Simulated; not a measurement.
# Timings for FeCu3: PBE and r²SCAN

The system is a crystal of composition FeCu3. A relaxation of cell and atoms at the r²SCAN level (8 atoms, 6×6×6 k mesh) took 4.5 min, on 2 threads of an Intel Xeon Platinum 8259CL (Cascade Lake).

Starting cell: 8 atoms, space group P6_3/mmc, edges of 5.434, 5.434 and 4.276 Å, angles of 90°, 90° and 120°, 13.67 Å³ per atom. Relaxation of cell and atoms, run with an electronic-structure code. Further output: populations. Settings: plane waves to 500 eV with PAW; a 6×6×6 k mesh; spin-polarised. r²SCAN took 4.5 min on 2 threads of an Intel Xeon Platinum 8259CL (Cascade Lake). Result: relaxed volume 11.81 Å³/atom, no gap, net moment 6.67 μB.

Starting cell: 8 atoms, space group P6_3/mmc, edges of 5.169, 5.169 and 4.160 Å, angles of 90°, 90° and 120°, 12.03 Å³ per atom. Relaxation of cell and atoms, computed with an electronic-structure code. Further output: populations. Settings: plane waves to 420 eV with PAW; a 12×12×10 k mesh; spin-polarised. PBE took 15 min on 1 thread of an Arm Neoverse V1. Result: relaxed volume 12.07 Å³/atom, no gap, net moment 5.60 μB.

The r²SCAN run was launched with `dft run input.yaml --threads 2 --pin off --max-ram 5120MiB --backend cpu --events-out ev --progress --plain --runs-dir out`.

Each time is the wall time of a single run on a host shared with other jobs, which makes it rough. The times of the program are those of a development build of December 2026. With spin, its times can include a search for a lower state. Some runs may not have reached the lowest state. Results belong to these settings; their convergence is not shown here.
